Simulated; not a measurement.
# How long does CCSD(T) take for SnGeNH5O?

SnGeNH5O (SMILES [OH][Sn-]1[NH2+][GeH2]1) has 9 atoms, and is taken here as neutral and with spin multiplicity 1. A run at the CCSD(T)/def2-SVP level (111 basis functions) needed 16 s, on 2 threads of an Intel Xeon Platinum 8375C (Ice Lake). Every run below took under a minute.

Neighbour distances include: Sn–Ge 2.69 Å, Sn–O 2.03 Å, Sn–N 2.35 Å, Ge–N 1.98 Å. Single points, computed with an electronic-structure code. Settings: core potential. Hardware for each run: 2 threads of an Intel Xeon Platinum 8375C (Ice Lake).
- PBE0 (def2-TZVPD, 232 functions; also forces): 9.6 s; energy −2423.99187 hartree, HOMO–LUMO gap 5.00 eV, dipole 1.88 D
- MP2 (def2-TZVPP, 230 functions; 15 frozen orbitals): 7.5 s; energy −2422.07320 hartree, correlation energy −1.04072 hartree
- CCSD(T) (def2-SVP, 111 functions; 15 frozen orbitals): 16 s; energy −2421.33930 hartree, correlation energy −0.74824 hartree

No ratio to PBE0/def2-TZVPD is drawn for MP2/def2-TZVPP or CCSD(T)/def2-SVP, since the runs differ in settings.

Another geometry was used too. Neighbour distances include: Sn–Ge 2.72 Å, Sn–O 2.04 Å, Sn–N 2.25 Å, Ge–N 2.08 Å. Single point, computed with an electronic-structure code. Settings: def2-SVP (111 functions); no search from other starts; core potential. r²SCAN-D4 took 1.7 s on 2 threads of an Intel Xeon Platinum 8375C (Ice Lake). Result: energy −2423.95654 hartree, HOMO–LUMO gap 3.61 eV.

The CCSD(T)/def2-SVP run was launched with `dft run input.yaml --threads 2 --pin off --max-ram 4350MiB --events-out events.jsonl --progress --plain --runs-dir runs`.

Times are wall-clock times, each measured once on a host shared with other jobs, which makes it rough. The program was a development build of December 2026, and later builds may differ in speed. Unless noted, its times include a search for a lower state from other starts. Results belong to these settings; their convergence is not shown here.
